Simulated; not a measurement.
The cost of calculations on C2H4AlN

C2H4AlN has 8 atoms, and is taken here with a charge of +1 and with spin multiplicity 2. A run at the MP2/def2-QZVPP level (361 basis functions) finished in 2.6 min, on 2 threads of an Arm Neoverse V1. Every run below took under five minutes.

Neighbour distances include: Al–N 1.76 Å, Al–C 1.91 Å, C–C 1.21 Å, Al–H 1.58 Å. Single points, computed with an electronic-structure code. Settings: unrestricted. Hardware for each run: 2 threads of an Arm Neoverse V1.

Method     Basis                       Energy (hartree)  Correlation energy (hartree)  Wall time  Notes
PBE-D4     def2-TZVPP (191 functions)  −375.18695        –                             21 s
r²SCAN-D4  def2-TZVPP (191 functions)  −375.38755        –                             29 s
B3LYP-D4   def2-TZVPP (191 functions)  −375.52527        –                             20 s
PBE0-D4    def2-TZVPP (191 functions)  −375.20842        –                             17 s
ωB97M-V    def2-TZVPP (191 functions)  −375.40548        –                             49 s
B2PLYP     def2-TZVPP (191 functions)  −375.25538        –                             26 s       8 frozen orbitals
MP2        def2-TZVPP (191 functions)  −374.70463        −0.53009                      29 s       8 frozen orbitals
MP2        def2-QZVPP (361 functions)  −374.75471        −0.56735                      2.6 min    8 frozen orbitals

No ratio to PBE-D4/def2-TZVPP is drawn for the higher levels, because of different settings or searches for a lower state.

The MP2/def2-QZVPP run was launched with:
    dft run in.yaml --threads 2 --pin off --events-out ev --progress --plain --max-ram 4352MiB

Each time is the wall time of a single run on a host shared with other jobs, which makes it rough. The program was a development build of December 2026, and later builds may differ in speed. Unless noted, its times include a search for a lower state from other starts. The results hold for the settings shown, and need not be converged.
